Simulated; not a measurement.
Timings for In30SnO48: PBEsol and HSE06

The system is a supercell of composition In30SnO48 with a charge of +1 per cell. A run at the HSE06 level (79 atoms, 1×1×1 shifted k mesh) needed 3.6 min, on one NVIDIA H100 GPU and 4 threads of an AMD EPYC 7R13 (Zen 3). Every run below took under five minutes.

Cell: 79 atoms, edges of 10.161 Å, angles of 90°, 13.28 Å³ per atom. Single point with forces, populations and analysis of states, run with an electronic-structure code. Settings: plane waves to 420 eV with PAW; a 1×1×1 shifted k mesh; spin-polarised; symmetry off. HSE06 took 3.6 min on one NVIDIA H100 GPU and 4 threads of an AMD EPYC 7R13 (Zen 3). Result: gap 0.65 eV, largest force 1.604 eV/Å, net moment 3.00 μB.

The forces show that the atoms are well away from equilibrium.

Starting cell: 79 atoms, edges of 10.161 Å, angles of 90°, 13.28 Å³ per atom. Its atoms' positions may differ from those above. Relaxation of the atoms, run with an electronic-structure code. Further output: populations. Settings: plane waves to 420 eV with PAW; a 1×1×1 shifted k mesh; spin-polarised; symmetry off. PBEsol took 24 s on one NVIDIA H100 GPU and 4 threads of an AMD EPYC 7R13 (Zen 3). Result: gap 0.04 eV, net moment 3.00 μB.

The HSE06 run was launched with:
    dft run in.yaml --threads 4 --pin off --max-ram 61750MiB --runs-dir r --events-out ev --progress --plain --backend cuda --devices 0, --max-vram 37GiB

Each time is the wall time of a single run on a shared host, where other jobs can slow it. Other jobs may have used the GPU too. The program was a development build of December 2026, and later builds may differ in speed. With spin, its times can include a search for a lower state. Gaps lie between the cell's highest filled and lowest empty level on the k mesh. Results belong to these settings; their convergence is not shown here.
